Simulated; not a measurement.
# C3H6FNSi at 2 levels of theory: results, times and hardware

C3H6FNSi (SMILES NC1(F)C=C[SiH2]1) has 12 atoms, and is taken here as neutral and with spin multiplicity 1. A geometry optimisation at the PBE0-D4/def2-TZVP level (228 basis functions) took 35 s, on 4 threads of an Arm Neoverse V1. Every run below took under a minute.

Neighbour distances at the start include: Si–C 1.88 to 1.95 Å, C–F 1.43 Å, C–N 1.41 Å, C–C 1.36 to 1.52 Å. Geometry optimisation, computed with an electronic-structure code. Settings: def2-TZVP (228 functions). PBE0-D4 took 35 s on 4 threads of an Arm Neoverse V1. Result: energy −561.67232 hartree, dipole 1.16 D.

Neighbour distances at the start include: Si–C 1.84 to 1.92 Å, C–F 1.34 Å, C–N 1.50 Å, C–C 1.41 to 1.57 Å. Geometry optimisation, computed with an electronic-structure code. Settings: def2-SVP (118 functions). PBE-D4 took 12 s on 4 threads of an Arm Neoverse V1. Result: energy −561.21506 hartree, dipole 1.16 D.

The PBE0-D4/def2-TZVP run was launched with `dft run in.yaml --threads 4 --pin off --events-out ev --progress --plain --max-ram 10444MiB`.

Times are wall-clock times, each measured once on a host shared with other jobs, which makes it rough. The program was a development build of December 2026, and later builds may differ in speed. Unless noted, its times include a search for a lower state from other starts. The results hold for the settings shown, and need not be converged.
